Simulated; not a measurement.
# How long does r²SCAN take for CH4BFN?

CH4BFN has 8 atoms, and is taken here as neutral and with spin multiplicity 2. A run at the r²SCAN-D4/def2-SVP level (76 basis functions) finished in 7.2 s, on 1 thread of an AMD EPYC (Zen 3). Every run below took under ten seconds.

Neighbour distances include: B–F 1.35 Å, C–N 1.38 Å, B–N 1.50 Å, B–C 1.75 Å. Single points, run with an electronic-structure code. Settings: unrestricted. Each run used 1 thread of an AMD EPYC (Zen 3).

| Method | Basis | Energy (hartree) | Wall time | Notes |
| --- | --- | --- | --- | --- |
| r²SCAN-D4 | def2-SVP (76 functions) | −219.67441 | 7.2 s | no search from other starts |
| HF | STO-3G (24 functions) | −215.86285 | 0.91 s |  |

No ratio is drawn from the two times, since the runs differ in settings.

The r²SCAN-D4/def2-SVP run was launched with `dft run input.yaml --threads 1 --pin off --max-ram 2610MiB --events-out events.jsonl --progress --plain --runs-dir runs`.

Times are wall-clock times, each measured once on a shared host, where other jobs can slow it. The program was a development build of December 2026, and later builds may differ in speed. Unless noted, its times include a search for a lower state from other starts. The results hold for the settings shown, and need not be converged.
